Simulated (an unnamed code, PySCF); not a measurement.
# Timings for C4H6GeO3: r²SCAN, CCSD(T) and more

C4H6GeO3 (SMILES O=C1OC=CC1[O][GeH3]) has 14 atoms, and is taken here as neutral and with spin multiplicity 1. A run at the CCSD(T)/def2-SVP level (160 basis functions) finished in 60 s in the unnamed code, on 4 threads of an Arm Neoverse V2.

Neighbour distances include: Ge–O 1.81 Å, C–O 1.20 to 1.40 Å, C–C 1.34 to 1.54 Å, Ge–H 1.53 to 1.54 Å. Single points, computed with the unnamed code. Hardware for each run: 4 threads of an Arm Neoverse V2.
- MP2 (def2-TZVPP, 349 functions; 16 frozen orbitals): 11 s; energy −2456.63350 hartree, correlation energy −1.57514 hartree
- CCSD(T) (def2-SVP, 160 functions; 16 frozen orbitals): 60 s; energy −2455.71832 hartree, correlation energy −1.37390 hartree

No cost ratio is given, since the runs differ in settings.

Another geometry was used too. Neighbour distances include: Ge–O 1.79 Å, C–O 1.20 to 1.39 Å, C–C 1.33 to 1.52 Å, Ge–H 1.49 to 1.50 Å. TDDFT calculation with polarisability and fields on a grid, computed with PySCF 2.14.0 (with in-house routines). Settings: def2-SVPD (235 functions); density fitting; PBE0 (6 singlets and 2 triplets). Result: lowest singlet excitation 5.06 eV, HOMO–LUMO gap 6.42 eV.

Another geometry was used too. Neighbour distances include: Ge–O 1.79 Å, C–O 1.20 to 1.39 Å, C–C 1.33 to 1.52 Å, Ge–H 1.50 Å. Single point, run with the unnamed code. Settings: def2-SVP (160 functions); no search from other starts. r²SCAN-D4 took 2.1 s on 4 threads of an Arm Neoverse V2. Result: energy −2457.93376 hartree.

The CCSD(T)/def2-SVP run was launched with `dft run input.yaml --threads 4 --pin off --max-ram 7830MiB --events-out events.jsonl --progress --plain --runs-dir runs`.

Each time is the wall time of a single run on a shared host, where other jobs can slow it. The times of the unnamed code are those of a development build of December 2026. Unless noted, its times include a search for a lower state from other starts. The results hold for the settings shown, and need not be converged.
